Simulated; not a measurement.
# What PBE and r²SCAN cost for Zr3S4

The system is a crystal of composition Zr3S4. A relaxation of cell and atoms at the r²SCAN level (7 atoms, 6×6×10 k mesh) needed 3.6 min, on 2 threads of an Intel Xeon at 2.5 GHz (Skylake/Cascade Lake).

Starting cell: 7 atoms, space group Cmmm, edges of 6.286, 6.286 and 3.673 Å, angles of 90°, 90° and 108.5°, 19.66 Å³ per atom. Relaxations of cell and atoms, run with an electronic-structure code. Settings: a 6×6×10 k mesh; no spin polarisation. Each one ran with 2 threads of an Intel Xeon at 2.5 GHz (Skylake/Cascade Lake).
- PBE-D4 (plane waves to 420 eV with PAW; also fields on a grid): 2.2 min; relaxed volume 19.17 Å³/atom, no gap
- PBEsol (plane waves to 420 eV with PAW; also fields on a grid): 2.1 min; relaxed volume 18.93 Å³/atom, no gap
- r²SCAN (plane waves to 500 eV with PAW): 3.6 min; relaxed volume 19.68 Å³/atom, no gap

No ratio to PBE-D4 is drawn for r²SCAN, since the runs differ in settings.

The r²SCAN run was launched with `dft run input.yaml --threads 2 --pin off --max-ram 5120MiB --backend cpu --events-out ev --progress --plain --runs-dir out`.

Times are wall-clock times, each measured once on a shared host, where other jobs can slow it. The times of the program are those of a development build of December 2026. Results belong to these settings; their convergence is not shown here.
